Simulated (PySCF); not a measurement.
# C5HF3N at 3 levels of theory: results, times and hardware

C5HF3N (SMILES C#C[C-](C#N)C(F)(F)F) has 10 atoms, and is taken here with a charge of −1 and with spin multiplicity 1. An NMR calculation at the PBE0/cc-pVDZ level (131 basis functions) needed 14 s in PySCF, on 1 thread of an Intel Xeon Platinum 8375C (Ice Lake). Every run below took under five minutes.

Neighbour distances: C–F 1.35 to 1.40 Å, C–N 1.16 Å, C–C 1.21 to 1.45 Å, C–H 1.05 Å. NMR calculations with field gradients, run with PySCF 2.14.0 (with in-house routines). Settings: density fitting. Hardware for each run: 1 thread of an Intel Xeon Platinum 8375C (Ice Lake).
- KT3 (pcSseg-1, 158 functions; also a triplet excitation): 27 s; mean C shielding 95.8 ppm, mean H shielding 28.88 ppm, HOMO–LUMO gap 4.03 eV
- PW91 (6-311+G(2d,p), 249 functions; also a triplet excitation and fields on a grid): 70 s; mean C shielding 88.5 ppm, mean H shielding 29.26 ppm, HOMO–LUMO gap 3.22 eV
- PBE0 (cc-pVDZ, 131 functions): 14 s; mean C shielding 109.3 ppm, mean H shielding 29.38 ppm, HOMO–LUMO gap 6.09 eV

No ratio to KT3/pcSseg-1 is drawn for PBE0/cc-pVDZ, since the runs differ in settings.

Times are wall-clock times, each measured once on a host shared with other jobs, which makes it rough. Results belong to these settings; their convergence is not shown here.
